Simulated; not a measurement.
# Zn8Se5S3 at 2 levels of theory: results, times and hardware

The system is a periodic cell of composition Zn8Se5S3. A run at the r²SCAN level (64 atoms, 1×1×1 shifted k mesh) took 7.2 s, on one NVIDIA GB300 GPU and 8 threads of an Arm Neoverse V2. Every run below took under ten seconds.

Cell: 64 atoms, space group P1, edges of 11.058 Å, angles of 90°, 21.13 Å³ per atom. Single point with forces, populations and analysis of states, run with an electronic-structure code. Settings: plane waves to 500 eV with PAW; a 1×1×1 shifted k mesh; no spin polarisation; symmetry off. r²SCAN took 7.2 s on one NVIDIA GB300 GPU and 8 threads of an Arm Neoverse V2. Result: gap 3.15 eV, largest force 0.022 eV/Å.

Starting cell: 64 atoms, space group P1, edges of 11.056 Å, angles of 90°, 21.12 Å³ per atom. Relaxation of the atoms and part of the cell, run with an electronic-structure code. Further output: populations. Settings: plane waves to 420 eV with PAW; a 1×1×1 shifted k mesh; no spin polarisation; symmetry off. PBEsol took 8.9 s on one NVIDIA GB300 GPU and 8 threads of an Arm Neoverse V2. Result: relaxed volume 21.13 Å³/atom, gap 2.53 eV.

The r²SCAN run was launched with `dft run in.yaml --threads 8 --pin off --max-ram 118750MiB --runs-dir r --events-out ev --progress --plain --backend cuda --devices 0,`.

Each time is the wall time of a single run on a shared host, where other jobs can slow it. Other jobs may have used the GPU too. The times of the program are those of a development build of December 2026. Gaps are read on the k mesh, which can miss the band edges. The results hold for the settings shown, and need not be converged.
